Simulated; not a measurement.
# What HF and r²SCAN cost for CH4Al2B

CH4Al2B (SMILES [AlH2][C]1[BH][AlH]1) has 8 atoms, and is taken here as neutral and with spin multiplicity 2. A run at the r²SCAN-D4/def2-SVP level (84 basis functions) took 3.9 s, on 2 threads of an Intel Xeon Platinum 8259CL (Cascade Lake). Every run below took under ten seconds.

Neighbour distances include: Al–C 1.95 to 2.00 Å, Al–B 2.10 Å, B–C 1.44 Å, Al–H 1.56 to 1.60 Å. Single points, computed with an electronic-structure code. Settings: unrestricted. Each one ran with 2 threads of an Intel Xeon Platinum 8259CL (Cascade Lake).

| Method | Basis | Energy (hartree) | Wall time | Notes |
| --- | --- | --- | --- | --- |
| r²SCAN-D4 | def2-SVP (84 functions) | −549.82421 | 3.9 s | no search from other starts |
| HF | STO-3G (32 functions) | −541.97128 | 0.46 s |  |

No ratio is drawn from the two times, since the runs differ in settings.

The r²SCAN-D4/def2-SVP run was launched with `dft run input.yaml --threads 2 --pin off --max-ram 4350MiB --events-out events.jsonl --progress --plain --runs-dir runs`.

Times are wall-clock times, each measured once on a shared host, where other jobs can slow it. The program was a development build of December 2026, and later builds may differ in speed. Unless noted, its times include a search for a lower state from other starts. The results hold for the settings shown, and need not be converged.
